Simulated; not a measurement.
# C5H10O2 at 8 levels of theory: results, times and hardware

C5H10O2 has 17 atoms, and is taken here as neutral and with spin multiplicity 1. A run at the CCSD(T)/def2-TZVPP level needed 5.6 min, on 8 threads of an Intel Xeon 6975P-C (Granite Rapids). Every run below took under ten minutes.

Neighbour distances: C–O 1.26 to 1.27 Å, C–C 1.41 to 1.51 Å, C–H 1.09 to 1.33 Å. No bond of normal length joins C2H3O2 and C3H7, which come within 1.27 Å. The geometry comes from a search for a transition state. Single points, run with an electronic-structure code. Settings: def2-TZVPP. Each run used 8 threads of an Intel Xeon 6975P-C (Granite Rapids).

| Method | Energy (hartree) | Dipole (D) | Wall time | Notes |
| --- | --- | --- | --- | --- |
| PBE-D4 | −346.68453 | 1.28 | 1.6 s | also forces |
| r²SCAN-D4 | −346.90513 | 1.39 | 2.3 s | also forces |
| B3LYP-D4 | −347.12011 | 1.50 | 2.9 s | also forces |
| PBE0-D4 | −346.69727 | 1.51 | 2.9 s | also forces |
| ωB97M-V | −346.93671 | 1.61 | 5.6 s | also forces |
| PBE-QIDH | −346.63074 | – | 4.2 s |  |
| MP2 | −346.28773 | – | 3.2 s |  |
| CCSD(T) | −346.39189 | – | 5.6 min |  |

With matching settings and hardware, r²SCAN-D4 took about 1.4 times as long as PBE-D4, and ωB97M-V about 3.4 times. No ratio to PBE-D4 is drawn for PBE-QIDH, MP2 or CCSD(T), since the runs differ in settings.

The CCSD(T) run was launched with `dft run input.yaml --threads 8 --pin off --max-ram 18432MiB --backend cpu --events-out ev --progress --plain --runs-dir out`.

Times are wall-clock times, each measured once on a shared host, where other jobs can slow it. The times of the program are those of a development build of December 2026. Unless noted, its times include a search for a lower state from other starts. The results hold for the settings shown, and need not be converged.
